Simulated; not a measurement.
# C5H15NSi: results and run times by method

C5H15NSi has 22 atoms, and is taken here with a charge of +1 and with spin multiplicity 2. A run at the PBE0-D4/def2-TZVP level (313 basis functions) finished in 67 s, on 4 threads of an Intel Xeon at 2.5 GHz. Every run below took under five minutes.

Neighbour distances include: Si–N 1.75 Å, Si–C 1.89 Å, C–N 1.46 Å, C–C 1.53 Å. Single points, run with an electronic-structure code. Settings: def2-TZVP (313 functions); unrestricted; no search from other starts. Hardware for each run: 4 threads of an Intel Xeon at 2.5 GHz.
- PBE-D4 (started from an earlier run): 29 s; energy −543.15136 hartree
- PBE0-D4: 67 s; energy −543.21814 hartree
- r²SCANh-D4 (started from an earlier run): 69 s; energy −543.45044 hartree

No ratio to PBE-D4 is drawn for PBE0-D4 or r²SCANh-D4, because of different settings or a start from an earlier run.

The PBE0-D4 run was launched with `dft run in.yaml --threads 4 --pin off --events-out ev --progress --plain --max-ram 4787MiB`.

Each time is the wall time of a single run on a host shared with other jobs, which makes it rough. The program was a development build of December 2026, and later builds may differ in speed. Results belong to these settings; their convergence is not shown here.
